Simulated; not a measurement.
# C2H6F3GeN: results and run times by method

C2H6F3GeN (SMILES C[N](C)[Ge]([F])([F])[F]) has 13 atoms, and is taken here as neutral and with spin multiplicity 1. A run at the CCSD(T)/def2-TZVPP level (318 basis functions) took 21 s, on one NVIDIA H100 GPU and 2 threads of an AMD EPYC 7R13 (Zen 3).

Neighbour distances: Ge–F 1.71 to 1.72 Å, Ge–N 1.78 Å, C–N 1.45 Å, C–H 1.09 to 1.10 Å. Single points, computed with an electronic-structure code. Each one ran with one NVIDIA H100 GPU and 2 threads of an AMD EPYC 7R13 (Zen 3).

| Method | Basis | Energy (hartree) | Correlation energy (hartree) | HOMO–LUMO gap (eV) | Dipole (D) | Wall time | Notes |
| --- | --- | --- | --- | --- | --- | --- | --- |
| LDA | def2-TZVPP (318 functions) | −2505.17461 | – | 4.22 | – | 8.0 s |  |
| BLYP-D4 | def2-TZVPP (318 functions) | −2511.41626 | – | 4.38 | – | 12 s |  |
| B97M-V | def2-TZVPP (318 functions) | −2510.92138 | – | 5.15 | – | 14 s |  |
| r²SCAN-D4 | def2-TZVPP (318 functions) | −2511.22029 | – | 5.11 | 3.56 | 12 s | also forces |
| BHLYP-D4 | def2-TZVPP (318 functions) | −2511.22839 | – | 9.41 | – | 9.0 s |  |
| HSE06-D4 | def2-TZVPP (318 functions) | −2510.70611 | – | 6.22 | – | 12 s |  |
| PBE0-D4 | def2-TZVPP (318 functions) | −2510.72545 | – | 7.00 | – | 8.5 s |  |
| PBE-QIDH | def2-TZVPP (318 functions) | −2510.34617 | – | – | – | 13 s | 15 frozen orbitals |
| MP2 | def2-QZVPP (611 functions) | −2509.67435 | −1.92530 | – | – | 8.5 s | 15 frozen orbitals |
| RPA@PBE | def2-TZVPP (318 functions) | −2509.96772 | −2.38661 | – | – | 13 s | 15 frozen orbitals |
| CCSD(T) | def2-TZVPP (318 functions) | −2509.31336 | −1.62799 | – | – | 21 s | 15 frozen orbitals |

No ratio to LDA/def2-TZVPP is drawn for the higher levels, because of different settings or a GPU on a shared host.

The CCSD(T)/def2-TZVPP run was launched with `dft run in.yaml --threads 2 --pin off --events-out ev --progress --plain --max-ram 32768MiB --backend cuda --devices 0, --max-vram 18GiB`.

Times are wall-clock times, each measured once on a host shared with other jobs, which makes it rough. Other jobs may have used the GPU too. The program was a development build of December 2026, and later builds may differ in speed. Unless noted, its times include a search for a lower state from other starts. The results hold for the settings shown, and need not be converged.
